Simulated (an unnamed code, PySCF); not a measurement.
# How long does CCSD(T) take for C4N4Si?

C4N4Si (SMILES N#C[Si](C#N)(C#N)C#N) has 9 atoms, and is taken here as neutral and with spin multiplicity 1. A run at the CCSD(T)/def2-TZVPP level (290 basis functions) needed 13 s in the unnamed code, on one NVIDIA H100 GPU and 2 threads of an AMD EPYC 7R13 (Zen 3).

Neighbour distances: Si–C 1.82 Å, C–N 1.15 Å. Single points, run with the unnamed code. Each one ran with one NVIDIA H100 GPU and 2 threads of an AMD EPYC 7R13 (Zen 3).

| Method | Basis | Energy (hartree) | Correlation energy (hartree) | HOMO–LUMO gap (eV) | Wall time | Notes |
| --- | --- | --- | --- | --- | --- | --- |
| LDA | def2-TZVPP (290 functions) | −656.71561 | – | 5.74 | 6.0 s |  |
| BLYP-D4 | def2-TZVPP (290 functions) | −660.98757 | – | 5.95 | 4.8 s |  |
| B97M-V | def2-TZVPP (290 functions) | −660.92769 | – | 6.51 | 7.5 s |  |
| r²SCAN-D4 | def2-TZVPP (290 functions) | −660.79411 | – | 6.44 | 7.5 s | also forces |
| HSE06-D4 | def2-TZVPP (290 functions) | −660.44158 | – | 7.51 | 5.0 s |  |
| PBE0-D4 | def2-TZVPP (290 functions) | −660.46663 | – | 8.30 | 6.0 s |  |
| r²SCANh-D4 | def2-TZVPP (290 functions) | −660.76457 | – | 7.30 | 6.0 s |  |
| B2PLYP | def2-TZVPP (290 functions) | −660.65003 | – | – | 6.5 s | 13 frozen orbitals |
| MP2 | def2-QZVPP (526 functions) | −659.89316 | −1.52374 | – | 8.0 s | 13 frozen orbitals |
| RPA@PBE | def2-TZVPP (290 functions) | −660.43098 | −2.17326 | – | 7.5 s | 13 frozen orbitals |
| CCSD(T) | def2-TZVPP (290 functions) | −659.85450 | −1.50760 | – | 13 s | 13 frozen orbitals |

No ratio to LDA/def2-TZVPP is drawn for the higher levels, because of different settings or a GPU on a shared host.

Another geometry was used too. Neighbour distances: Si–C 1.86 Å, C–N 1.14 Å. TDDFT calculations with polarisability, run with PySCF 2.14.0 (with in-house routines). Settings: density fitting. Each one ran with 1 thread of an Intel Xeon Platinum 8375C (Ice Lake).

| Method | Basis | Lowest singlet excitation (eV) | HOMO–LUMO gap (eV) | Notes |
| --- | --- | --- | --- | --- |
| KT2 | pcSseg-0 (85 functions) | 6.24 | 6.18 | 3 singlets and 5 triplets; also fields on a grid |
| PBE0 | def2-SVPD (184 functions) | 6.61 | 8.46 | 6 singlets and 2 triplets |

The CCSD(T)/def2-TZVPP run was launched with `dft run in.yaml --threads 2 --pin off --events-out ev --progress --plain --max-ram 32768MiB --backend cuda --devices 0, --max-vram 18GiB`.

Each time is the wall time of a single run on a shared host, where other jobs can slow it. Other jobs may have used the GPU too. The unnamed code was a development build of December 2026, and later builds may differ in speed. Unless noted, its times include a search for a lower state from other starts. The results hold for the settings shown, and need not be converged.
